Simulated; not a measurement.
# Timings for B2H4F2: PBE, PBE0 and more

B2H4F2 has 8 atoms, and is taken here with a charge of −1 and with spin multiplicity 2. A run at the PBE0-D4/def2-TZVPD level (190 basis functions) took 7.5 s, on 4 threads of an Arm Neoverse V2, building on an earlier run. Every run below took under ten seconds.

Neighbour distances: B–F 1.34 Å, B–B 1.77 Å, B–H 1.19 to 1.41 Å. Single points, run with an electronic-structure code. Settings: def2-TZVPD (190 functions); unrestricted; no search from other starts; started from an earlier run. Each run used 4 threads of an Arm Neoverse V2.

| Method | Energy (hartree) | Wall time |
| --- | --- | --- |
| PBE-D4 | −251.70028 | 6.5 s |
| r²SCAN-D4 | −251.85731 | 8.0 s |
| PBE0-D4 | −251.71174 | 7.5 s |

No ratio to PBE-D4 is drawn for r²SCAN-D4 or PBE0-D4, because of a start from an earlier run. The highest filled level lies above zero in at least one run, where the extra charge is then held only by the finite basis.

The PBE0-D4 run was launched with `dft run in.yaml --threads 4 --pin off --events-out ev --progress --plain --max-ram 3916MiB`.

Times are wall-clock times, each measured once on a host shared with other jobs, which makes it rough. The times of the program are those of a development build of December 2026. The results hold for the settings shown, and need not be converged.
